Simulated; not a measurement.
# How long does r²SCAN take for GaSi2H7O2?

GaSi2H7O2 has 12 atoms, and is taken here as neutral and with spin multiplicity 1. A run at the r²SCAN-D4/def2-SVP level (131 basis functions) finished in 3.9 s, on 2 threads of an Arm Neoverse V2. Every run below took under ten seconds.

Neighbour distances include: Ga–Si 2.58 Å, Ga–O 2.11 Å, Si–O 1.65 to 1.84 Å, Si–H 1.45 to 1.51 Å. No bond of normal length joins GaSiH3O and SiH4O, which come within 2.53 Å. Single points, computed with an electronic-structure code. Hardware for each run: 2 threads of an Arm Neoverse V2.

| Method | Basis | Energy (hartree) | HOMO–LUMO gap (eV) | Wall time | Notes |
| --- | --- | --- | --- | --- | --- |
| r²SCAN-D4 | def2-SVP (131 functions) | −2657.84259 | 3.61 | 3.9 s | no search from other starts |
| HF | STO-3G (53 functions) | −2623.76936 | – | 1.4 s |  |

No ratio is drawn from the two times, since the runs differ in settings.

The r²SCAN-D4/def2-SVP run was launched with `dft run input.yaml --threads 2 --pin off --max-ram 6090MiB --events-out events.jsonl --progress --plain --runs-dir runs`.

Each time is the wall time of a single run on a shared host, where other jobs can slow it. The program was a development build of December 2026, and later builds may differ in speed. Unless noted, its times include a search for a lower state from other starts. Results belong to these settings; their convergence is not shown here.
